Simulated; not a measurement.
# C8H5NO: results and run times by method

C8H5NO (SMILES C#Cc1cc(C=O)ccn1) has 15 atoms, and is taken here as neutral and with spin multiplicity 1. A run at the r²SCAN-D4/def2-SVP level (165 basis functions) needed 3.6 s, on 2 threads of an Intel Xeon at 2.7 GHz. Every run below took under ten seconds.

Neighbour distances: C–O 1.20 Å, C–N 1.32 to 1.33 Å, C–C 1.20 to 1.47 Å, C–H 1.05 to 1.11 Å. Single points, run with an electronic-structure code. Each one ran with 2 threads of an Intel Xeon at 2.7 GHz.
- r²SCAN-D4 (def2-SVP, 165 functions; no search from other starts): 3.6 s; energy −437.17901 hartree, HOMO–LUMO gap 3.23 eV
- HF (STO-3G, 55 functions): 0.87 s; energy −429.58695 hartree

No cost ratio is given, since the runs differ in settings.

The r²SCAN-D4/def2-SVP run was launched with `dft run input.yaml --threads 2 --pin off --max-ram 5220MiB --events-out events.jsonl --progress --plain --runs-dir runs`.

Times are wall-clock times, each measured once on a host shared with other jobs, which makes it rough. The program was a development build of December 2026, and later builds may differ in speed. Unless noted, its times include a search for a lower state from other starts. The results hold for the settings shown, and need not be converged.
